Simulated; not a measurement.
# What PBE and PBE0 cost for Sn12H6O20F12

Sn12H6O20F12 has 50 atoms, and is taken here with a charge of +1 and with spin multiplicity 2. A run at the PBE0-D4/def2-SVP level (790 basis functions) took 25 s, on one NVIDIA H100 GPU and 11 threads of an AMD EPYC 7R13 (Zen 3). Every run below took under a minute.

Neighbour distances: Sn–Sn 3.24 to 3.32 Å, Sn–F 1.90 to 1.91 Å, Sn–O 2.05 to 2.11 Å, O–H 0.97 Å. Single points, computed with an electronic-structure code. Settings: def2-SVP (790 functions); unrestricted; no search from other starts; density fitting; core potential. Hardware for each run: one NVIDIA H100 GPU and 11 threads of an AMD EPYC 7R13 (Zen 3).
- LDA (started from an earlier run): 6.0 s; energy −5254.68587 hartree
- PBE-D4 (started from an earlier run): 7.0 s; energy −5274.19597 hartree
- PBE0-D4: 25 s; energy −5274.18098 hartree

No ratio to PBE-D4 is drawn for PBE0-D4, since the runs differ in settings.

The PBE0-D4 run was launched with `dft run in.yaml --threads 11 --pin off --events-out ev --progress --plain --max-ram 174080MiB --backend cuda --devices 0, --max-vram 75GiB`.

Times are wall-clock times, each measured once on a host shared with other jobs, which makes it rough. The program was a development build of December 2026, and later builds may differ in speed. The results hold for the settings shown, and need not be converged.
